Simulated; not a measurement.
The cost of calculations on CH4FMoNO2

CH4FMoNO2 (SMILES C[N]=[Mo](=[O])([OH])[F]) has 10 atoms, and is taken here as neutral and with spin multiplicity 3, which need not be its ground state. A run at the CCSD(T)/def2-SVP level (121 basis functions) took 4.0 min, on 2 threads of an Arm Neoverse V1.

Neighbour distances include: Mo–F 1.88 Å, Mo–O 1.67 to 1.87 Å, Mo–N 1.94 Å, C–N 1.41 Å. Single points, run with an electronic-structure code. Settings: unrestricted; core potential. Hardware for each run: 2 threads of an Arm Neoverse V1.

Method   Basis                       Energy (hartree)  Correlation energy (hartree)  Wall time  Notes
MP2      def2-TZVPP (267 functions)  −413.16515        −1.62448                      55 s       5 frozen orbitals
CCSD(T)  def2-SVP (121 functions)    −412.34981        −1.27110                      4.0 min    5 frozen orbitals

No cost ratio is given, since the runs differ in settings.

Another geometry was used too. Neighbour distances include: Mo–F 1.86 Å, Mo–O 1.67 to 1.87 Å, Mo–N 1.72 Å, C–N 1.42 Å. Single point, computed with an electronic-structure code. Settings: def2-SVPD (175 functions); unrestricted; core potential. PBE0 took 37 s on 2 threads of an Arm Neoverse V1. Result: energy −413.15284 hartree.

Another geometry was used too. Neighbour distances include: Mo–F 1.86 Å, Mo–O 1.65 to 1.74 Å, Mo–N 1.88 Å, C–N 1.38 Å. Single point, run with an electronic-structure code. Settings: def2-SVP (121 functions); unrestricted; no search from other starts; core potential. r²SCAN-D4 took 7.5 s on 2 threads of an Arm Neoverse V1. Result: energy −413.38907 hartree.

The CCSD(T)/def2-SVP run was launched with:
    dft run input.yaml --threads 2 --pin off --max-ram 5220MiB --events-out events.jsonl --progress --plain --runs-dir runs

Times are wall-clock times, each measured once on a shared host, where other jobs can slow it. The times of the program are those of a development build of December 2026. Unless noted, its times include a search for a lower state from other starts. The results hold for the settings shown, and need not be converged.
